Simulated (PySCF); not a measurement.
# The cost of calculations on C7H13N3O2

C7H13N3O2 (SMILES COC(=O)CCCCCN=[N+]=[N-]) has 25 atoms, and is taken here as neutral and with spin multiplicity 1. An NMR calculation at the B3LYP/pcSseg-1 level (269 basis functions) took 2.5 min in PySCF, on 1 thread of an AMD EPYC 9R14 (Zen 4). Every run below took under five minutes.

Neighbour distances include: C–O 1.20 to 1.42 Å, N–N 1.12 to 1.19 Å, C–N 1.43 Å, C–C 1.51 to 1.53 Å. NMR calculations, computed with PySCF 2.14.0 (with in-house routines). Settings: pcSseg-1 (269 functions); density fitting. Each run used 1 thread of an AMD EPYC 9R14 (Zen 4).
- PBE: 2.5 min; mean C shielding 122.7 ppm, mean H shielding 29.11 ppm, HOMO–LUMO gap 4.74 eV
- B3LYP: 2.5 min; mean C shielding 121.5 ppm, mean H shielding 29.34 ppm, HOMO–LUMO gap 6.50 eV
- PBE0 (also fields on a grid): 2.1 min; mean C shielding 127.8 ppm, mean H shielding 29.24 ppm, HOMO–LUMO gap 6.99 eV

No ratio to PBE is drawn for B3LYP or PBE0, because of different settings or possibly different loads on the hosts. A busy host probably lengthened the runs of PBE, B3LYP and PBE0.

Each time is the wall time of a single run on a shared host, where other jobs can slow it. The results hold for the settings shown, and need not be converged.
